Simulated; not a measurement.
# GaBNH2: results and run times by method

GaBNH2 (SMILES B=[NH+][Ga]) has 5 atoms, and is taken here with a charge of +1 and with spin multiplicity 3, which need not be its ground state. A run at the PBE0/def2-TZVPD level (146 basis functions) took 32 s, on 1 thread of an Intel Xeon at 2.5 GHz (Skylake/Cascade Lake). Every run below took under a minute.

Neighbour distances: Ga–N 2.27 Å, B–N 1.30 Å, N–H 1.03 Å, B–H 1.19 Å. Single point, run with an electronic-structure code. Settings: def2-TZVPD (146 functions); unrestricted. PBE0 took 32 s on 1 thread of an Intel Xeon at 2.5 GHz (Skylake/Cascade Lake). Result: energy −2004.94982 hartree.

Another geometry was used too. Neighbour distances: Ga–N 2.22 Å, B–N 1.29 Å, N–H 1.02 Å, B–H 1.18 Å. Single point, run with an electronic-structure code. Settings: def2-SVP (70 functions); unrestricted; no search from other starts. r²SCAN-D4 took 4.8 s on 1 thread of an Intel Xeon at 2.5 GHz (Skylake/Cascade Lake). Result: energy −2004.91202 hartree.

The PBE0/def2-TZVPD run was launched with `dft run input.yaml --threads 1 --pin off --max-ram 2610MiB --events-out events.jsonl --progress --plain --runs-dir runs`.

Times are wall-clock times, each measured once on a shared host, where other jobs can slow it. The times of the program are those of a development build of December 2026. Unless noted, its times include a search for a lower state from other starts. The results hold for the settings shown, and need not be converged.
